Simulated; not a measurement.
# GeSi11O24: results and run times by method

The system is a supercell of composition GeSi11O24. A run at the HSE06 level (36 atoms, 1×1×1 shifted k mesh) needed 13 s, on 8 threads of an Intel Xeon 6975P-C (Granite Rapids), building on an earlier run. Every run below took under a minute.

Cell: 36 atoms, edges of 7.454, 7.454 and 10.042 Å, angles of 70.3°, 70.3° and 71.4°, 13.36 Å³ per atom. Single points with forces, run with an electronic-structure code. Settings: a 1×1×1 shifted k mesh; no spin polarisation. Hardware for each run: 8 threads of an Intel Xeon 6975P-C (Granite Rapids).

| Method | Basis | Gap (eV) | Largest force (eV/Å) | Wall time | Notes |
| --- | --- | --- | --- | --- | --- |
| PBE | PAW (an earlier set), 550 eV | 5.59 | 0.019 | 2.6 s |  |
| r²SCAN | PAW (an earlier set), 500 eV | 6.29 | 0.407 | 3.3 s |  |
| HSE06 | PAW (an earlier set), 420 eV | 7.55 | 0.497 | 13 s | started from an earlier run; also populations and analysis of states |

No ratio to PBE is drawn for r²SCAN or HSE06, since the runs differ in settings.

The HSE06 run was launched with `dft run input.yaml --threads 8 --pin off --max-ram 18841MiB --backend cpu --events-out ev --progress --plain --runs-dir out`.

Each time is the wall time of a single run on a shared host, where other jobs can slow it. The times of the program are those of a development build of December 2026. Gaps lie between the cell's highest filled and lowest empty level on the k mesh. The 1×1×1 mesh is coarse, and a denser one would cost more. The results hold for the settings shown, and need not be converged.
